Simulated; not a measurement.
# What PBE and HSE06 cost for GaAs

The system is a periodic cell of composition GaAs. A run at the HSE06 level (54 atoms, 1×1×1 shifted k mesh) took 71 s, on one NVIDIA H100 GPU and 4 threads of an AMD EPYC 7R13 (Zen 3).

Cell: 54 atoms, space group F-43m, edges of 12.017 Å, angles of 60°, 22.72 Å³ per atom. Single points with forces and stress, computed with an electronic-structure code. Settings: no spin polarisation. Each one ran with one NVIDIA H100 GPU and 4 threads of an AMD EPYC 7R13 (Zen 3).
- PBE (plane waves to 420 eV with PAW (an earlier set); 2×2×2 shifted mesh): 4.1 s; gap 1.15 eV, pressure 2.9 GPa, largest force 0.008 eV/Å
- r²SCAN (plane waves to 500 eV with PAW (an earlier set); 1×1×1 shifted mesh): 4.8 s; gap 1.52 eV, pressure 0.8 GPa, largest force 0.016 eV/Å
- HSE06 (plane waves to 420 eV with PAW (an earlier set); 1×1×1 shifted mesh): 71 s; pressure 1.5 GPa, largest force 0.005 eV/Å

No ratio to PBE is drawn for r²SCAN or HSE06, since the runs differ in settings. At one k point in this cell, the results of HSE06 may be off.

Each time is the wall time of a single run on a host shared with other jobs, which makes it rough. Other jobs may have used the GPU too. The program was a development build of December 2026, and later builds may differ in speed. Gaps are read on the k mesh, which can miss the band edges. Results belong to these settings; their convergence is not shown here.
